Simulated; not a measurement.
# Si2NO: results and run times by method

Si2NO (SMILES N#[Si][O+]=[Si]) has 4 atoms, and is taken here with a charge of +1 and with spin multiplicity 1. A run at the r²SCAN-D4/def2-SVP level (64 basis functions) needed 0.80 s, on 1 thread of an Intel Xeon 6975P-C (Granite Rapids).

Neighbour distances: Si–O 1.56 to 1.65 Å, Si–N 1.56 Å. Single points, run with an electronic-structure code. Each one ran with 1 thread of an Intel Xeon 6975P-C (Granite Rapids).
- r²SCAN-D4 (def2-SVP, 64 functions; no search from other starts): 0.80 s; energy −708.15233 hartree, HOMO–LUMO gap 1.62 eV
- HF (STO-3G, 28 functions): 0.10 s; energy −698.46848 hartree

No ratio is drawn from the two times, since the runs differ in settings.

The r²SCAN-D4/def2-SVP run was launched with `dft run input.yaml --threads 1 --pin off --max-ram 2610MiB --events-out events.jsonl --progress --plain --runs-dir runs`.

Times are wall-clock times, each measured once on a host shared with other jobs, which makes it rough. The times of the program are those of a development build of December 2026. Unless noted, its times include a search for a lower state from other starts. The results hold for the settings shown, and need not be converged.
